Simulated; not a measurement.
# ZnGa2O4 at 3 levels of theory: results, times and hardware

The system is a periodic cell of composition ZnGa2O4. A run at the HSE06 level (56 atoms, 1×1×1 k mesh) needed 78 s, on 8 threads of an Intel Xeon 6975P-C (Granite Rapids). Every run below took under five minutes.

Cell: 56 atoms, space group Fd-3m, edges of 8.340 Å, angles of 90°, 10.36 Å³ per atom. Single points with forces, populations and analysis of states, computed with an electronic-structure code. Settings: a 1×1×1 k mesh; no spin polarisation.

| Method | Basis | Gap (eV) | Largest force (eV/Å) | Wall time | Hardware | Notes |
| --- | --- | --- | --- | --- | --- | --- |
| PBEsol | PAW, 420 eV | 2.68 | 0.054 | 13 s | 1 × NVIDIA H100 + 2 threads, AMD EPYC 7R13 (Zen 3) | also stress |
| r²SCAN | PAW, 500 eV | 3.37 | 0.190 | 17 s | 1 × NVIDIA H100 + 2 threads, AMD EPYC 7R13 (Zen 3) | also fields on a grid |
| HSE06 | PAW, 420 eV | 4.59 | 0.303 | 78 s | 8 threads, Intel Xeon 6975P-C (Granite Rapids) | also fields on a grid |
| HSE06 | PAW, 420 eV | 4.59 | 0.303 | 51 s | 1 × NVIDIA H100 + 2 threads, AMD EPYC 7R13 (Zen 3) |  |

No ratio to PBEsol is drawn for r²SCAN, HSE06 (CPU) or HSE06 (GPU), since the runs differ in hardware or settings. The gap is 1.91 eV wider with HSE06 (CPU) than with PBEsol.

The starting cell is the same as above. Relaxation of the atoms, computed with an electronic-structure code. Further output: populations and analysis of states. Settings: plane waves to 420 eV with PAW; a 1×1×1 shifted k mesh; no spin polarisation; symmetry off. HSE06 took 16 s on one NVIDIA GB200 GPU and 8 threads of an Arm Neoverse V2. Result: gap 5.60 eV.

The HSE06 (single point, CPU) run was launched with `dft run in.yaml --threads 8 --pin off --max-ram 15200MiB --runs-dir r --events-out ev --progress --plain`.

Each time is the wall time of a single run on a shared host, where other jobs can slow it. Other jobs may have used the GPU too. The program was a development build of December 2026, and later builds may differ in speed. Gaps are read on the k mesh, which can miss the band edges. The 1×1×1 mesh is coarse, and a denser one would cost more. Results belong to these settings; their convergence is not shown here.
